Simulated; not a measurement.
# MoNH2SOF: results and run times by method

MoNH2SOF has 7 atoms, and is taken here with a charge of +1 and with spin multiplicity 2. A run at the CAM-B3LYP-D4/def2-SVP level (101 basis functions) needed 7.0 s, on 4 threads of an Arm Neoverse V1. Every run below took under ten seconds.

Neighbour distances include: Mo–S 2.11 Å, Mo–F 1.85 Å, Mo–O 1.67 Å, Mo–N 1.91 Å. Single points with forces, run with an electronic-structure code. Settings: unrestricted; core potential. Each run used 4 threads of an Arm Neoverse V1.

| Method | Basis | Energy (hartree) | Wall time | Notes |
| --- | --- | --- | --- | --- |
| RPBE-D3(BJ)-ATM | def2-TZVPP (219 functions) | −697.46372 | 9.0 s | density fitting |
| CAM-B3LYP-D4 | def2-SVP (101 functions) | −696.79048 | 7.0 s |  |

No ratio is drawn from the two times, since the runs differ in settings.

The CAM-B3LYP-D4/def2-SVP run was launched with `dft run in.yaml --threads 4 --pin off --events-out ev --progress --plain --max-ram 10444MiB`.

Times are wall-clock times, each measured once on a host shared with other jobs, which makes it rough. The times of the program are those of a development build of December 2026. Unless noted, its times include a search for a lower state from other starts. The results hold for the settings shown, and need not be converged.
